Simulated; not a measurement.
# How long does B3LYP take for GeH3Cl2?

GeH3Cl2 has 6 atoms, and is taken here as neutral and with spin multiplicity 2. A geometry optimisation at the B3LYP/def2-SVP level (83 basis functions) took 81 s, on 2 threads of an Arm Neoverse V2. Every run below took under five minutes.

Neighbour distances at the start: Ge–Cl 2.21 Å, Ge–H 1.54 Å. No bond of normal length joins GeH3Cl and Cl, which come within 3.24 Å. Geometry optimisation, computed with an electronic-structure code. Settings: def2-SVP (83 functions); unrestricted. B3LYP took 81 s on 2 threads of an Arm Neoverse V2. Result: energy −2998.70402 hartree, dipole 3.38 D.

Neighbour distances at the start: Ge–Cl 2.21 Å, Ge–H 1.55 Å. No bond of normal length joins GeH3Cl and Cl, which come within 3.24 Å. Geometry optimisation, run with an electronic-structure code. Settings: def2-SVP (83 functions); unrestricted. PBE took 64 s on 2 threads of an Arm Neoverse V2. Result: energy −2997.92380 hartree, dipole 3.65 D.

The B3LYP run was launched with `dft run input.yaml --threads 2 --pin off --max-ram 3072MiB --backend cpu --events-out ev --progress --plain --runs-dir out`.

Each time is the wall time of a single run on a shared host, where other jobs can slow it. The program was a development build of December 2026, and later builds may differ in speed. Unless noted, its times include a search for a lower state from other starts. The results hold for the settings shown, and need not be converged.
